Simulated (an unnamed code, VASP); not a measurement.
# The cost of calculations on TlAl

The system is a crystal of composition TlAl. A relaxation of cell and atoms at the r²SCAN level (2 atoms, 6×6×6 k mesh) finished in 8.2 s in the unnamed code, on 1 thread of an Arm Neoverse V1.

Starting cell: 2 atoms, space group Pm-3m, edges of 3.461 Å, angles of 90°, 20.73 Å³ per atom. Relaxation of cell and atoms, computed with the unnamed code. Settings: plane waves to 500 eV with PAW; a 6×6×6 k mesh; no spin polarisation. r²SCAN took 8.2 s on 1 thread of an Arm Neoverse V1. Result: relaxed volume 23.91 Å³/atom, no gap.

Starting cell: 2 atoms, space group Pm-3m, edges of 3.449 Å, angles of 90°, 20.51 Å³ per atom. Relaxation of cell and atoms, run with VASP 6.6.1. Settings: plane waves to 500 eV with PAW (Al, Tl_d); a 12×12×12 k mesh; no spin polarisation; PBEsol. Result: relaxed volume 23.03 Å³/atom, no gap.

The r²SCAN run was launched with `dft run input.yaml --threads 1 --pin off --max-ram 2560MiB --backend cpu --events-out ev --progress --plain --runs-dir out`.

Times are wall-clock times, each measured once on a shared host, where other jobs can slow it. The unnamed code was a development build of December 2026, and later builds may differ in speed. The results hold for the settings shown, and need not be converged.
